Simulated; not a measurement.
# The cost of calculations on BSiNH2ClF

BSiNH2ClF has 7 atoms, and is taken here as neutral and with spin multiplicity 1. A run at the r²SCAN-D4/def2-SVP level (88 basis functions) took 1.9 s, on 1 thread of an Arm Neoverse V2. Every run below took under ten seconds.

Neighbour distances include: Si–Cl 2.04 Å, Si–F 1.63 Å, B–N 1.24 Å, N–H 0.99 Å. No bond of normal length joins BNH2 and SiClF, which come within 2.81 Å. Single points, computed with an electronic-structure code. Each one ran with 1 thread of an Arm Neoverse V2.

| Method | Basis | Energy (hartree) | Wall time | Notes |
| --- | --- | --- | --- | --- |
| r²SCAN-D4 | def2-SVP (88 functions) | −929.88855 | 1.9 s | no search from other starts |
| HF | STO-3G (35 functions) | −917.52704 | 0.16 s |  |

No ratio is drawn from the two times, since the runs differ in settings.

The r²SCAN-D4/def2-SVP run was launched with `dft run input.yaml --threads 1 --pin off --max-ram 2610MiB --events-out events.jsonl --progress --plain --runs-dir runs`.

Each time is the wall time of a single run on a host shared with other jobs, which makes it rough. The times of the program are those of a development build of December 2026. Unless noted, its times include a search for a lower state from other starts. Results belong to these settings; their convergence is not shown here.
